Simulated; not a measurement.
# GePNH3F: results and run times by method

GePNH3F (SMILES FP.[NH+]#[Ge-]) has 7 atoms, and is taken here as neutral and with spin multiplicity 1. A run at the r²SCAN-D4/def2-SVP level (93 basis functions) needed 0.70 s, on 2 threads of an Intel Xeon 6975P-C (Granite Rapids). Every run below took under ten seconds.

Neighbour distances: Ge–N 1.63 Å, P–F 1.63 Å, P–H 1.40 to 1.41 Å, N–H 1.00 Å. No bond of normal length joins PH2F and GeNH, which come within 2.99 Å. Single points, computed with an electronic-structure code. Each one ran with 2 threads of an Intel Xeon 6975P-C (Granite Rapids).
- r²SCAN-D4 (def2-SVP, 93 functions; no search from other starts): 0.70 s; energy −2574.12401 hartree, HOMO–LUMO gap 4.20 eV
- HF (STO-3G, 40 functions): 0.14 s; energy −2542.10127 hartree

No cost ratio is given, since the runs differ in settings.

The r²SCAN-D4/def2-SVP run was launched with `dft run input.yaml --threads 2 --pin off --max-ram 4350MiB --events-out events.jsonl --progress --plain --runs-dir runs`.

Each time is the wall time of a single run on a host shared with other jobs, which makes it rough. The program was a development build of December 2026, and later builds may differ in speed. Unless noted, its times include a search for a lower state from other starts. The results hold for the settings shown, and need not be converged.
